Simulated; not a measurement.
# C4H8O2Si: results and run times by method

C4H8O2Si (SMILES C[SiH2]C(C=O)C=O) has 15 atoms, and is taken here as neutral and with spin multiplicity 1. A run at the CCSD(T)/def2-SVP level (142 basis functions) took 1.8 min, on 2 threads of an AMD EPYC (Zen 3). Every run below took under five minutes.

Neighbour distances include: Si–C 1.87 to 1.94 Å, C–O 1.21 Å, C–C 1.50 to 1.51 Å, Si–H 1.49 Å. Single points, run with an electronic-structure code. Hardware for each run: 2 threads of an AMD EPYC (Zen 3).
- PBE0 (def2-SVPD, 214 functions; also forces): 22 s; energy −596.40016 hartree, HOMO–LUMO gap 6.11 eV, dipole 2.52 D
- MP2 (def2-TZVPP, 340 functions; 11 frozen orbitals): 37 s; energy −596.15531 hartree, correlation energy −1.24192 hartree
- CCSD(T) (def2-SVP, 142 functions; 11 frozen orbitals): 1.8 min; energy −595.55072 hartree, correlation energy −1.09723 hartree

No ratio to PBE0/def2-SVPD is drawn for MP2/def2-TZVPP or CCSD(T)/def2-SVP, since the runs differ in settings.

Another geometry was used too. Neighbour distances include: Si–C 1.89 to 1.96 Å, C–O 1.20 Å, C–C 1.47 to 1.48 Å, Si–H 1.46 to 1.47 Å. Single point, run with an electronic-structure code. Settings: def2-SVP (142 functions); no search from other starts. r²SCAN-D4 took 6.9 s on 2 threads of an AMD EPYC (Zen 3). Result: energy −596.65042 hartree, HOMO–LUMO gap 4.01 eV.

The CCSD(T)/def2-SVP run was launched with `dft run input.yaml --threads 2 --pin off --max-ram 5220MiB --events-out events.jsonl --progress --plain --runs-dir runs`.

Times are wall-clock times, each measured once on a shared host, where other jobs can slow it. The times of the program are those of a development build of December 2026. Unless noted, its times include a search for a lower state from other starts. Results belong to these settings; their convergence is not shown here.
